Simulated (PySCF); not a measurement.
Timings for C5H11B: KT2 and PBE0

C5H11B (SMILES CBCC=CC) has 17 atoms, and is taken here as neutral and with spin multiplicity 1. An NMR calculation at the PBE0/pcSseg-1 level (157 basis functions) took 17 s in PySCF, on 1 thread of an Arm Neoverse V2.

Neighbour distances: C–C 1.32 to 1.50 Å, B–C 1.57 to 1.58 Å, C–H 1.08 to 1.10 Å, B–H 1.17 Å. NMR calculations, run with PySCF 2.14.0 (with in-house routines). Settings: density fitting. Each one ran with 1 thread of an Arm Neoverse V2.

Method  Basis                         Mean C shielding (ppm)  Mean H shielding (ppm)  HOMO–LUMO gap (eV)  Wall time  Notes
KT2     aug-pcSseg-1 (255 functions)  118.6                   28.56                   3.80                31 s       continuum solvent, benzene
PBE0    pcSseg-1 (157 functions)      116.9                   28.74                   5.93                17 s       also field gradients

No cost ratio is given, since the runs differ in settings.

Each time is the wall time of a single run on a host shared with other jobs, which makes it rough. The results hold for the settings shown, and need not be converged.
